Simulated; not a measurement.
# The cost of calculations on Rb2BaS2

The system is a crystal of composition Rb2BaS2. A run at the r²SCAN level (5 atoms, 6×6×4 k mesh) finished in 25 s, on 1 thread of an Arm Neoverse V1, building on an earlier run. Every run below took under five minutes.

Cell: 5 atoms, space group P-3m1, edges of 4.938, 4.938 and 8.624 Å, angles of 90°, 90° and 120°, 36.42 Å³ per atom. Single points, run with an electronic-structure code. Settings: a 6×6×4 k mesh; no spin polarisation. Hardware for each run: 1 thread of an Arm Neoverse V1.

| Method | Basis | Gap (eV) | Pressure (GPa) | Largest force (eV/Å) | Wall time | Notes |
| --- | --- | --- | --- | --- | --- | --- |
| LDA | PAW, 420 eV | 2.01 | −2.5 | 0.082 | 64 s | also forces, stress, bands on a path, DOS, Bader charges, populations and fields on a grid |
| PBE | PAW, 420 eV | 2.30 | – | – | 12 s | started from an earlier run; also analysis of states |
| r²SCAN | PAW, 500 eV | 2.68 | – | – | 25 s | started from an earlier run; also analysis of states |

No ratio to PBE is drawn for r²SCAN, since the runs differ in settings.

The r²SCAN run was launched with `dft run input.yaml --threads 1 --pin off --max-ram 2560MiB --backend cpu --events-out ev --progress --plain --runs-dir out`.

Each time is the wall time of a single run on a host shared with other jobs, which makes it rough. The program was a development build of December 2026, and later builds may differ in speed. Gaps are read on the k mesh, which can miss the band edges. The results hold for the settings shown, and need not be converged.
